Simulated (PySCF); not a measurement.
# How long does PBE0 take for C3H8FNSi2?

C3H8FNSi2 (SMILES C[SiH](F)[SiH](C)C#N) has 15 atoms, and is taken here as neutral and with spin multiplicity 1. An NMR calculation at the PBE0/pcSseg-1 level (173 basis functions) needed 35 s in PySCF, on 1 thread of an AMD EPYC. Every run below took under a minute.

Neighbour distances include: Si–Si 2.35 Å, Si–F 1.63 Å, Si–C 1.86 to 1.88 Å, C–N 1.16 Å. NMR calculations, computed with PySCF 2.14.0 (with in-house routines). Settings: pcSseg-1 (173 functions); density fitting. Each one ran with 1 thread of an AMD EPYC.

| Method | Mean C shielding (ppm) | Mean H shielding (ppm) | HOMO–LUMO gap (eV) | Wall time | Notes |
| --- | --- | --- | --- | --- | --- |
| PBE0 | 144.9 | 29.64 | 7.40 | 35 s | continuum solvent, benzene |
| ωB97X-D | 144.3 | 29.75 | 10.94 | 50 s | continuum solvent, chloroform |

No ratio is drawn from the two times, since the runs differ in settings.

Times are wall-clock times, each measured once on a shared host, where other jobs can slow it. The results hold for the settings shown, and need not be converged.
